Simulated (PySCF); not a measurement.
# The cost of calculations on C4H4ClFSi

C4H4ClFSi has 11 atoms, and is taken here as neutral and with spin multiplicity 1. An NMR calculation at the B3LYP/pcSseg-1 level (153 basis functions) needed 15 s in PySCF, on 1 thread of an Arm Neoverse V1.

Neighbour distances include: C–Cl 1.73 Å, Si–C 1.86 to 2.31 Å, C–F 1.32 Å, C–C 1.34 to 1.47 Å. NMR calculations, computed with PySCF 2.14.0 (with in-house routines). Settings: pcSseg-1 (153 functions); density fitting. Each one ran with 1 thread of an Arm Neoverse V1.

| Method | Mean C shielding (ppm) | Mean H shielding (ppm) | HOMO–LUMO gap (eV) | Wall time |
| --- | --- | --- | --- | --- |
| KT3 | 55.3 | 26.26 | 3.70 | 22 s |
| OPBE | 54.9 | 25.99 | 3.69 | 23 s |
| B3LYP | 39.5 | 26.23 | 5.13 | 15 s |
| BHandHLYP | 43.1 | 26.30 | 7.44 | 14 s |
| ωB97X-D | 45.1 | 26.18 | 8.98 | 20 s |

On like hardware and at like settings, B3LYP took about 0.66 times as long as KT3. A ratio under one can come from fewer iterations or a quieter host.

Times are wall-clock times, each measured once on a shared host, where other jobs can slow it. Results belong to these settings; their convergence is not shown here.
